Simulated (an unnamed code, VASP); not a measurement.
# WGe2P4: results and run times by method

The system is a slab of composition WGe2P4. A run at the HSE06 level (7 atoms, 6×6×1 k mesh) needed 10 min in the unnamed code, on 4 threads of an AMD EPYC 7R43 (Zen 3).

Cell: 7 atoms, edges of 3.530, 3.530 and 42.578 Å, angles of 90°, 90° and 120°. Single points with forces, stress and bands on a path, run with the unnamed code. Settings: no spin polarisation. Each one ran with 4 threads of an AMD EPYC 7R43 (Zen 3).

| Method | Basis | k mesh | Gap (eV) | Largest force (eV/Å) | Wall time | Notes |
| --- | --- | --- | --- | --- | --- | --- |
| PBE | PAW, 420 eV | 12×12×1 | 0.47 | 0.361 | 14 s |  |
| r²SCAN | PAW, 500 eV | 12×12×1 | 0.52 | 0.002 | 22 s | also fields on a grid |
| HSE06 | PAW, 420 eV | 6×6×1 | 0.73 | 0.033 | 10 min |  |
| PBE0 | PAW, 420 eV | 6×6×1 | 1.29 | 0.055 | 11 min | also fields on a grid |

No ratio to PBE is drawn for r²SCAN, HSE06 or PBE0, since the runs differ in settings.

The cell is the same as above. Single points with forces and stress, computed with VASP 6.6.1. Settings: no spin polarisation.

| Method | Basis | k mesh | Gap (eV) | Largest force (eV/Å) | Hardware | Notes |
| --- | --- | --- | --- | --- | --- | --- |
| PBE | PAW (Ge_d, P, W_sv), 410 eV | 12×12×1 | 0.47 | 0.330 | 1 MPI rank, Intel Xeon |  |
| r²SCAN | PAW (Ge_d, P, W_sv), 450 eV | 12×12×1 | 0.53 | 0.029 | 1 MPI rank, Intel Xeon (Emerald Rapids) | also fields on a grid |
| PBE0 | PAW (Ge_d, P, W_sv), 410 eV | 6×6×1 | 1.34 | 0.104 | 4 MPI ranks, Intel Xeon Platinum 8375C (Ice Lake) |  |

Another structure of this composition, at the start: 7 atoms, edges of 3.549, 3.549 and 42.578 Å, angles of 90°, 90° and 120°. Relaxation of the atoms and part of the cell, run with the unnamed code. Settings: plane waves to 500 eV with PAW; a 12×12×1 k mesh; no spin polarisation. r²SCAN took 67 s on 4 threads of an AMD EPYC 7R43 (Zen 3). Result: gap 0.52 eV.

The HSE06 run was launched with `dft run input.yaml --threads 4 --pin off --max-ram 5529MiB --backend cpu --events-out ev --progress --plain --runs-dir out`.

Times are wall-clock times, each measured once on a host shared with other jobs, which makes it rough. The times of the unnamed code are those of a development build of December 2026. Gaps lie between the cell's highest filled and lowest empty level on the k mesh. Results belong to these settings; their convergence is not shown here.
